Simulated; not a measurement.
# What PBE and CCSD(T) cost for AlSiH3SO

AlSiH3SO has 7 atoms, and is taken here as neutral and with spin multiplicity 1. A run at the CCSD(T)/def2-TZVPP level (199 basis functions) took 58 s, on 2 threads of an Arm Neoverse V2. Every run below took under a minute.

Neighbour distances include: Si–S 2.07 Å, S–O 1.63 Å, Al–O 1.71 Å, Si–H 1.53 Å. No bond of normal length joins AlSiHSO and H2, which come within 2.95 Å. Single points, run with an electronic-structure code. Settings: def2-TZVPP (199 functions). Each run used 2 threads of an Arm Neoverse V2.
- PBE-D4: 2.8 s; energy −1006.65312 hartree
- r²SCAN-D4: 6.0 s; energy −1007.05346 hartree
- B3LYP-D4: 3.5 s; energy −1007.25602 hartree
- PBE0-D4: 4.0 s; energy −1006.72138 hartree, HOMO–LUMO gap 4.56 eV
- ωB97M-V: 12 s; energy −1007.09909 hartree
- CCSD(T) (16 frozen orbitals): 58 s; energy −1005.68754 hartree, correlation energy −0.66951 hartree

With matching settings and hardware, r²SCAN-D4 took about 2.2 times as long as PBE-D4, ωB97M-V about 4.4 times and CCSD(T) about 21 times.

The CCSD(T) run was launched with `dft run in.yaml --threads 2 --pin off --events-out ev --progress --plain --max-ram 4352MiB`.

Each time is the wall time of a single run on a shared host, where other jobs can slow it. The program was a development build of December 2026, and later builds may differ in speed. Unless noted, its times include a search for a lower state from other starts. Results belong to these settings; their convergence is not shown here.
